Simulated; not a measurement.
# How long does PBE0 take for CuCd7Te7Br2?

CuCd7Te7Br2 has 17 atoms, and is taken here with a charge of −1 and with spin multiplicity 3, which need not be its ground state. A run at the PBE0-D4/def2-SVP level (494 basis functions) took 16 s, on one NVIDIA H100 GPU and 2 threads of an AMD EPYC 7R13 (Zen 3).

Neighbour distances include: Cd–Te 2.70 to 3.27 Å, Cd–Cd 3.24 to 3.59 Å, Cd–Br 2.63 to 2.83 Å, Cu–Te 2.59 to 2.64 Å. Single points, run with an electronic-structure code. Settings: def2-SVP (494 functions); unrestricted; no search from other starts; density fitting; core potential. Each run used one NVIDIA H100 GPU and 2 threads of an AMD EPYC 7R13 (Zen 3).

| Method | Energy (hartree) | Wall time | Notes |
| --- | --- | --- | --- |
| PBE-D4 | −9838.11313 | 21 s | started from an earlier run |
| HF | −9820.45080 | 24 s | started from an earlier run |
| PBE0-D4 | −9838.35533 | 16 s |  |

No ratio to PBE-D4 is drawn for PBE0-D4, since the runs differ in settings.

The PBE0-D4 run was launched with `dft run in.yaml --threads 2 --pin off --events-out ev --progress --plain --max-ram 32768MiB --backend cuda --devices 0, --max-vram 18GiB`.

Times are wall-clock times, each measured once on a host shared with other jobs, which makes it rough. Other jobs may have used the GPU too. The times of the program are those of a development build of December 2026. The results hold for the settings shown, and need not be converged.
